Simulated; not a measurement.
# The cost of calculations on C4H6BrN3

C4H6BrN3 (SMILES Cc1nnc(Br)n1C) has 14 atoms, and is taken here as neutral and with spin multiplicity 1. A run at the CCSD(T)/def2-SVP level (160 basis functions) needed 63 s, on 4 threads of an Arm Neoverse V2. Every run below took under five minutes.

Neighbour distances include: C–Br 1.87 Å, N–N 1.38 Å, C–N 1.31 to 1.45 Å, C–C 1.49 Å. Single points, computed with an electronic-structure code. Each run used 4 threads of an Arm Neoverse V2.

| Method | Basis | Energy (hartree) | Correlation energy (hartree) | Wall time | Notes |
| --- | --- | --- | --- | --- | --- |
| MP2 | def2-TZVPP (349 functions) | −2892.34825 | −1.54091 | 12 s | 16 frozen orbitals |
| CCSD(T) | def2-SVP (160 functions) | −2891.48348 | −1.35187 | 63 s | 16 frozen orbitals |

No cost ratio is given, since the runs differ in settings.

Another geometry was used too. Neighbour distances include: C–Br 1.86 Å, N–N 1.34 Å, C–N 1.30 to 1.43 Å, C–C 1.48 Å. Single point, run with an electronic-structure code. Settings: def2-SVP (160 functions); no search from other starts. r²SCAN-D4 took 2.7 s on 4 threads of an Arm Neoverse V2. Result: energy −2893.69326 hartree.

The CCSD(T)/def2-SVP run was launched with `dft run input.yaml --threads 4 --pin off --max-ram 7830MiB --events-out events.jsonl --progress --plain --runs-dir runs`.

Each time is the wall time of a single run on a shared host, where other jobs can slow it. The program was a development build of December 2026, and later builds may differ in speed. Unless noted, its times include a search for a lower state from other starts. Results belong to these settings; their convergence is not shown here.
